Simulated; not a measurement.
# The cost of calculations on Ge4H4Se6

Ge4H4Se6 has 14 atoms, and is taken here as neutral and with spin multiplicity 3, which need not be its ground state. A run at the r²SCAN-D4/def2-SVP level (340 basis functions) finished in 5.8 min, on 4 threads of an Arm Neoverse V2, building on an earlier run. Every run below took under ten minutes.

Neighbour distances: Ge–Se 2.38 Å, Ge–H 1.55 Å. Single points, run with an electronic-structure code. Settings: def2-SVP (340 functions); unrestricted; no search from other starts. Each one ran with 4 threads of an Arm Neoverse V2.

| Method | Energy (hartree) | Wall time | Notes |
| --- | --- | --- | --- |
| PBE-D4 | −22713.83990 | 2.1 min |  |
| r²SCAN-D4 | −22717.18127 | 5.8 min | started from an earlier run |

No cost ratio is given, since the runs differ in settings.

The r²SCAN-D4 run was launched with `dft run in.yaml --threads 4 --pin off --events-out ev --progress --plain --max-ram 6963MiB`.

Each time is the wall time of a single run on a host shared with other jobs, which makes it rough. The times of the program are those of a development build of December 2026. The results hold for the settings shown, and need not be converged.
